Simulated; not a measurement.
# In36Se36O at 2 levels of theory: results, times and hardware

The system is a supercell of composition In36Se36O with a charge of −2 per cell. A run at the HSE06 level (73 atoms, 1×1×1 shifted k mesh) needed 90 s, on one NVIDIA H100 GPU and 4 threads of an AMD EPYC 7R13 (Zen 3). Every run below took under five minutes.

Cell: 73 atoms, edges of 11.921, 11.921 and 16.895 Å, angles of 76.4°, 76.4° and 60°, 27.41 Å³ per atom. Single points with forces, computed with an electronic-structure code. Settings: a 1×1×1 shifted k mesh; no spin polarisation. Hardware for each run: one NVIDIA H100 GPU and 4 threads of an AMD EPYC 7R13 (Zen 3).

| Method | Basis | Gap (eV) | Largest force (eV/Å) | Wall time |
| --- | --- | --- | --- | --- |
| r²SCAN | PAW (an earlier set), 500 eV | 1.05 | 0.210 | 10 s |
| HSE06 | PAW (an earlier set), 420 eV | 1.33 | 0.464 | 90 s |

No cost ratio is given, since the runs differ in settings.

Each time is the wall time of a single run on a shared host, where other jobs can slow it. Other jobs may have used the GPU too. The times of the program are those of a development build of December 2026. Gaps lie between the cell's highest filled and lowest empty level on the k mesh. The results hold for the settings shown, and need not be converged.
